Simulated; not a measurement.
C2H5BOSe at 8 levels of theory: results, times and hardware

C2H5BOSe (SMILES C=CB(O)[SeH]) has 10 atoms, and is taken here as neutral and with spin multiplicity 1. A run at the CCSD(T)/def2-TZVPP level (242 basis functions) finished in 4.0 min, on 4 threads of an Arm Neoverse V1. Every run below took under five minutes.

Neighbour distances include: B–Se 1.96 Å, B–O 1.36 Å, C–C 1.33 Å, B–C 1.56 Å. Single points, run with an electronic-structure code. Each run used 4 threads of an Arm Neoverse V1.

Method     Basis                       Energy (hartree)  Correlation energy (hartree)  HOMO–LUMO gap (eV)  Dipole (D)  Wall time  Notes
PBE-D4     def2-TZVPP (242 functions)  −2580.39695       –                             3.67                2.53        3.0 s      also forces
r²SCAN-D4  def2-TZVPP (242 functions)  −2580.86811       –                             4.10                2.70        6.5 s      also forces
B3LYP-D4   def2-TZVPP (242 functions)  −2581.03793       –                             5.25                2.67        6.0 s      also forces
PBE0-D4    def2-TZVPP (242 functions)  −2580.48828       –                             5.69                –           3.7 s
ωB97X-V    def2-TZVPP (242 functions)  −2580.70226       –                             10.14               –           9.5 s
B2PLYP     def2-TZVPP (242 functions)  −2580.45550       –                             –                   –           7.0 s      13 frozen orbitals
MP2        def2-QZVPP (467 functions)  −2579.51159       −1.28243                      –                   –           31 s       13 frozen orbitals
CCSD(T)    def2-TZVPP (242 functions)  −2579.17739       −1.00355                      –                   –           4.0 min    13 frozen orbitals

On like hardware and at like settings, r²SCAN-D4/def2-TZVPP took about 2.2 times as long as PBE-D4/def2-TZVPP, and B3LYP-D4/def2-TZVPP about 2.0 times. No ratio to PBE-D4/def2-TZVPP is drawn for the other higher levels, since the runs differ in settings.

The CCSD(T)/def2-TZVPP run was launched with:
    dft run in.yaml --threads 4 --pin off --events-out ev --progress --plain --max-ram 10444MiB

Times are wall-clock times, each measured once on a shared host, where other jobs can slow it. The times of the program are those of a development build of December 2026. Unless noted, its times include a search for a lower state from other starts. Results belong to these settings; their convergence is not shown here.
